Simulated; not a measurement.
# The cost of calculations on Ba7Sn8O24

The system is a supercell of composition Ba7Sn8O24 with a charge of −1 per cell. A run at the HSE06 level (39 atoms, 1×1×1 shifted k mesh) took 60 s, on one NVIDIA H100 GPU and 2 threads of an AMD EPYC 7R13 (Zen 3). Every run below took under five minutes.

Cell: 39 atoms, edges of 8.352 Å, angles of 90°, 14.94 Å³ per atom. Single points with forces, run with an electronic-structure code. Settings: spin-polarised; total moment held. Hardware for each run: one NVIDIA H100 GPU and 2 threads of an AMD EPYC 7R13 (Zen 3).

| Method | Basis | k mesh | Gap (eV) | Largest force (eV/Å) | Net moment (μB) | Wall time |
| --- | --- | --- | --- | --- | --- | --- |
| LDA | PAW (an earlier set), 420 eV | 1×1×1 shifted | 0.05 | 0.219 | 1.00 | 20 s |
| PBE | PAW (an earlier set), 420 eV | 2×2×2 shifted | 0.05 | 0.038 | 1.00 | 24 s |
| r²SCAN | PAW (an earlier set), 500 eV | 1×1×1 shifted | 0.10 | 0.233 | 1.00 | 20 s |
| HSE06 | PAW (an earlier set), 420 eV | 1×1×1 shifted | 0.63 | 0.357 | 1.00 | 60 s |

No ratio to PBE is drawn for r²SCAN or HSE06, since the runs differ in settings. The gap is 0.58 eV wider with HSE06 than with LDA. At one k point in this cell, the results of HSE06 may be off.

Times are wall-clock times, each measured once on a host shared with other jobs, which makes it rough. Other jobs may have used the GPU too. The times of the program are those of a development build of December 2026. With spin, its times can include a search for a lower state. Gaps lie between the cell's highest filled and lowest empty level on the k mesh. The 1×1×1 mesh is coarse, and a denser one would cost more. The results hold for the settings shown, and need not be converged.
